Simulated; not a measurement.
How long does HSE06 take for MgAl31O48?

The system is a supercell of composition MgAl31O48 with a charge of −1 per cell. A run at the HSE06 level (80 atoms, 1×1×1 k mesh) took 9.1 s, on one NVIDIA H100 GPU and 4 threads of an AMD EPYC 7R13 (Zen 3), building on an earlier run.

Cell: 80 atoms, edges of 10.361 Å, angles of 55.3°, 8.76 Å³ per atom. Single points with forces, computed with an electronic-structure code. Settings: a 1×1×1 k mesh; no spin polarisation. Each run used one NVIDIA H100 GPU and 4 threads of an AMD EPYC 7R13 (Zen 3).

Method  Basis                         Gap (eV)  Largest force (eV/Å)  Wall time  Notes
PBE     PAW (an earlier set), 420 eV  5.82      0.009                 1.9 s      started from an earlier run
r²SCAN  PAW (an earlier set), 500 eV  6.70      0.114                 2.0 s
HSE06   PAW (an earlier set), 420 eV  7.69      0.157                 9.1 s      started from an earlier run; also populations and analysis of states

No ratio to PBE is drawn for r²SCAN or HSE06, since the runs differ in settings. From PBE to HSE06 the gap goes from 5.82 to 7.69 eV.

Times are wall-clock times, each measured once on a host shared with other jobs, which makes it rough. Other jobs may have used the GPU too. The program was a development build of December 2026, and later builds may differ in speed. Gaps lie between the cell's highest filled and lowest empty level on the k mesh. The 1×1×1 mesh is coarse, and a denser one would cost more. Results belong to these settings; their convergence is not shown here.
